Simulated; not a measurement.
# How long does CCSD(T) take for C6H6GeO?

C6H6GeO (SMILES C#Cc1cco[c]1[GeH3]) has 14 atoms, and is taken here as neutral and with spin multiplicity 1. A run at the CCSD(T)/def2-SVP level (160 basis functions) needed 2.1 min, on 2 threads of an Intel Xeon at 2.7 GHz.

Neighbour distances include: Ge–C 1.94 Å, C–O 1.36 Å, C–C 1.22 to 1.44 Å, Ge–H 1.53 Å. Single points, run with an electronic-structure code. Hardware for each run: 2 threads of an Intel Xeon at 2.7 GHz.

| Method | Basis | Energy (hartree) | Correlation energy (hartree) | Wall time | Notes |
| --- | --- | --- | --- | --- | --- |
| MP2 | def2-TZVPP (349 functions) | −2382.35908 | −1.42074 | 41 s | 16 frozen orbitals |
| CCSD(T) | def2-SVP (160 functions) | −2381.60046 | −1.26974 | 2.1 min | 16 frozen orbitals |

No cost ratio is given, since the runs differ in settings.

Another geometry was used too. Neighbour distances include: Ge–C 1.93 Å, C–O 1.34 to 1.35 Å, C–C 1.20 to 1.42 Å, Ge–H 1.49 Å. Single point, run with an electronic-structure code. Settings: def2-SVP (160 functions); no search from other starts. r²SCAN-D4 took 5.1 s on 2 threads of an Intel Xeon at 2.7 GHz. Result: energy −2383.70270 hartree, HOMO–LUMO gap 4.42 eV.

The CCSD(T)/def2-SVP run was launched with `dft run input.yaml --threads 2 --pin off --max-ram 5220MiB --events-out events.jsonl --progress --plain --runs-dir runs`.

Times are wall-clock times, each measured once on a shared host, where other jobs can slow it. The program was a development build of December 2026, and later builds may differ in speed. Unless noted, its times include a search for a lower state from other starts. Results belong to these settings; their convergence is not shown here.
